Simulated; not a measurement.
# How long does HSE06 take for Cs8NbPb7Br24?

The system is a supercell of composition Cs8NbPb7Br24. A run at the HSE06 level (40 atoms, 1×1×1 shifted k mesh) needed 63 s, on one NVIDIA H100 GPU and 4 threads of an AMD EPYC 7R13 (Zen 3). Every run below took under five minutes.

Cell: 40 atoms, edges of 11.763 Å, angles of 90°, 40.69 Å³ per atom. Single points with forces, populations, fields on a grid and analysis of states, run with an electronic-structure code. Settings: a 1×1×1 shifted k mesh; spin-polarised; symmetry off.

| Method | Basis | Gap (eV) | Largest force (eV/Å) | Net moment (μB) | Wall time | Hardware |
| --- | --- | --- | --- | --- | --- | --- |
| r²SCAN | PAW, 500 eV | 1.25 | 0.294 | 3.00 | 3.4 min | 4 threads, AMD EPYC 7R13 (Zen 3) |
| HSE06 | PAW, 420 eV | – | 0.241 | – | 63 s | 1 × NVIDIA H100 + 4 threads, AMD EPYC 7R13 (Zen 3) |

No ratio is drawn from the two times, since the runs differ in hardware and settings. At one k point in this cell, the results of HSE06 may be off.

The HSE06 run was launched with `dft run in.yaml --threads 4 --pin off --max-ram 61750MiB --runs-dir r --events-out ev --progress --plain --backend cuda --devices 0, --max-vram 37GiB`.

Each time is the wall time of a single run on a host shared with other jobs, which makes it rough. Other jobs may have used the GPU too. The times of the program are those of a development build of December 2026. With spin, its times can include a search for a lower state. Gaps lie between the cell's highest filled and lowest empty level on the k mesh. Results belong to these settings; their convergence is not shown here.
